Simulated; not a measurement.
# CrNH2 at 13 levels of theory: results, times and hardware

CrNH2 has 4 atoms, and is taken here with a charge of +1 and with spin multiplicity 9, which need not be its ground state. A run at the CCSDT(Q)/def2-SVP level (55 basis functions) finished in 40 s, on 1 thread of an Intel Xeon at 2.6 GHz. Every run below took under a minute.

Neighbour distances: Cr–N 2.16 Å, N–H 1.02 Å. Single points, run with an electronic-structure code. Settings: def2-SVP (55 functions); unrestricted. Hardware for each run: 1 thread of an Intel Xeon at 2.6 GHz.

| Method | Energy (hartree) | Correlation energy (hartree) | Wall time | Notes |
| --- | --- | --- | --- | --- |
| BLYP | −1099.62416 | – | 2.9 s |  |
| PBE | −1099.31201 | – | 2.5 s |  |
| r²SCAN | −1099.57753 | – | 3.8 s | also forces |
| HF | −1098.26441 | – | 2.1 s |  |
| B3LYP | −1099.63404 | – | 2.5 s |  |
| BHLYP | −1099.56545 | – | 2.3 s |  |
| ωB97M-V | −1099.51600 | – | 12 s | also forces |
| B2PLYP | −1099.27844 | – | 3.5 s | 10 frozen orbitals |
| MP2 | −1098.42906 | −0.16465 | 2.6 s | 10 frozen orbitals |
| RPA@PBE | −1098.58228 | −0.33836 | 3.5 s | 10 frozen orbitals |
| CCSD | −1098.45391 | −0.18950 | 3.8 s | 10 frozen orbitals |
| CCSD(T) | −1098.45758 | −0.19317 | 7.0 s | 10 frozen orbitals; also forces |
| CCSDT(Q) | −1098.45828 | −0.19387 | 40 s | 10 frozen orbitals |

No ratio to PBE is drawn for the higher levels, because of different settings or searches for a lower state. CCSDT(Q) lies 0.70 millihartree below CCSD(T). A busy host probably lengthened the run of HF.

The CCSDT(Q) run was launched with `dft run in.yaml --threads 1 --pin off --events-out ev --progress --plain --max-ram 2393MiB`.

Each time is the wall time of a single run on a shared host, where other jobs can slow it. The times of the program are those of a development build of December 2026. Unless noted, its times include a search for a lower state from other starts. The results hold for the settings shown, and need not be converged.
